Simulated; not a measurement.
# SiOF at 12 levels of theory: results, times and hardware

SiOF has 3 atoms, and is taken here with a charge of +1 and with spin multiplicity 5, which need not be its ground state. A run at the CCSD(T)/def2-QZVPP level (184 basis functions) finished in 59 s, on 4 threads of an Arm Neoverse N1. Every run below took under five minutes.

Neighbour distances: Si–F 1.60 Å, Si–O 1.72 Å. Single points, run with an electronic-structure code.

| Method | Basis | Energy (hartree) | Correlation energy (hartree) | Wall time | Hardware | Notes |
| --- | --- | --- | --- | --- | --- | --- |
| PBE | cc-pVDZ (46 functions) | −463.63567 | – | 7.0 s | 1 thread, Arm Neoverse V1 | unrestricted |
| B97M-V | cc-pVDZ (46 functions) | −463.81436 | – | 25 s | 1 thread, Arm Neoverse V1 | unrestricted |
| r²SCAN | cc-pVDZ (46 functions) | −463.85576 | – | 19 s | 1 thread, Arm Neoverse V1 | unrestricted |
| HF | cc-pVDZ (46 functions) | −462.75070 | – | 0.54 s | 1 thread, Arm Neoverse V1 | unrestricted |
| B3LYP | cc-pVDZ (46 functions) | −463.96106 | – | 2.1 s | 1 thread, Arm Neoverse V1 | unrestricted |
| PBE0 | cc-pVDZ (46 functions) | −463.65733 | – | 1.5 s | 1 thread, Arm Neoverse V1 | unrestricted |
| ωB97M-V | cc-pVDZ (46 functions) | −463.88223 | – | 7.5 s | 1 thread, Arm Neoverse V1 | unrestricted |
| B2PLYP | cc-pVDZ (46 functions) | −463.69711 | – | 2.7 s | 1 thread, Arm Neoverse V1 | 7 frozen orbitals; unrestricted |
| MP2 | cc-pVDZ (46 functions) | −463.09263 | −0.34967 | 1.5 s | 1 thread, Arm Neoverse V1 | no frozen orbitals; restricted open-shell; also forces |
| RPA@PBE | cc-pVDZ (46 functions) | −463.28067 | −0.62222 | 9.0 s | 1 thread, Arm Neoverse V1 | 7 frozen orbitals; unrestricted |
| CCSD(T) | cc-pVDZ (46 functions) | −463.11180 | −0.36110 | 7.0 s | 1 thread, Arm Neoverse V1 | 7 frozen orbitals; unrestricted |
| CCSD(T) | def2-TZVPP (104 functions) | −463.32524 | −0.47409 | 3.1 s | 1 × NVIDIA H100 + 2 threads, AMD EPYC 7R13 (Zen 3) | 7 frozen orbitals; unrestricted |
| CCSD(T) | def2-QZVPP (184 functions) | −463.38404 | −0.51556 | 59 s | 4 threads, Arm Neoverse N1 | 7 frozen orbitals; unrestricted |
| CCSDT(Q) | cc-pVDZ (46 functions) | −463.11366 | −0.36296 | 75 s | 1 thread, Arm Neoverse V1 | 7 frozen orbitals; unrestricted |

No ratio to PBE/cc-pVDZ is drawn for the higher levels, because of different hardware or settings or searches for a lower state. CCSDT(Q)/cc-pVDZ lies 1.86 millihartree below CCSD(T)/cc-pVDZ.

The CCSD(T)/def2-QZVPP run was launched with `dft run in.yaml --threads 4 --pin off --events-out ev --progress --plain --max-ram 9574MiB`.

Each time is the wall time of a single run on a host shared with other jobs, which makes it rough. Other jobs may have used the GPU too. The times of the program are those of a development build of December 2026. Unless noted, its times include a search for a lower state from other starts. Results belong to these settings; their convergence is not shown here.
